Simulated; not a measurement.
# What PBE and HSE06 cost for C4H11Cl3GaN

C4H11Cl3GaN has 20 atoms, and is taken here with a charge of +1 and with spin multiplicity 2. A run at the HSE06-D4/def2-TZVP level (380 basis functions) needed 6.5 s, on one NVIDIA H100 GPU and 2 threads of an AMD EPYC 7R13 (Zen 3), building on an earlier run. Every run below took under ten seconds.

Neighbour distances include: Ga–Cl 2.18 to 2.19 Å, Ga–N 2.09 Å, C–N 1.51 Å, C–C 1.53 to 1.54 Å. Single points, run with an electronic-structure code. Settings: def2-TZVP (380 functions); unrestricted; no search from other starts. Each one ran with one NVIDIA H100 GPU and 2 threads of an AMD EPYC 7R13 (Zen 3).

| Method | Energy (hartree) | Wall time | Notes |
| --- | --- | --- | --- |
| PBE-D4 | −3518.11239 | 9.0 s | started from an earlier run |
| PBEsol-D4 | −3513.70365 | 6.5 s |  |
| HSE06-D4 | −3518.23859 | 6.5 s | started from an earlier run |
| PBE0-D4 | −3518.27453 | 9.5 s |  |

No ratio to PBE-D4 is drawn for HSE06-D4 or PBE0-D4, because of different settings or a start from an earlier run.

The HSE06-D4 run was launched with `dft run in.yaml --threads 2 --pin off --events-out ev --progress --plain --max-ram 32768MiB --backend cuda --devices 0, --max-vram 18GiB`.

Times are wall-clock times, each measured once on a host shared with other jobs, which makes it rough. Other jobs may have used the GPU too. The program was a development build of December 2026, and later builds may differ in speed. The results hold for the settings shown, and need not be converged.
